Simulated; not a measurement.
# NaSi2H2F at 2 levels of theory: results, times and hardware

NaSi2H2F (SMILES F[SiH2][Si][Na]) has 6 atoms, and is taken here as neutral and with spin multiplicity 1. A run at the r²SCAN-D4/def2-SVP level (75 basis functions) needed 7.2 s, on 1 thread of an AMD EPYC (Zen 3). Every run below took under ten seconds.

Neighbour distances: Si–Si 2.25 Å, Na–Si 2.82 Å, Si–F 1.67 Å, Si–H 1.48 to 1.49 Å. Single points, run with an electronic-structure code. Hardware for each run: 1 thread of an AMD EPYC (Zen 3).
- r²SCAN-D4 (def2-SVP, 75 functions; no search from other starts): 7.2 s; energy −841.84270 hartree
- HF (STO-3G, 34 functions): 1.1 s; energy −830.10551 hartree

No cost ratio is given, since the runs differ in settings.

The r²SCAN-D4/def2-SVP run was launched with `dft run input.yaml --threads 1 --pin off --max-ram 2610MiB --events-out events.jsonl --progress --plain --runs-dir runs`.

Times are wall-clock times, each measured once on a host shared with other jobs, which makes it rough. The program was a development build of December 2026, and later builds may differ in speed. Unless noted, its times include a search for a lower state from other starts. The results hold for the settings shown, and need not be converged.
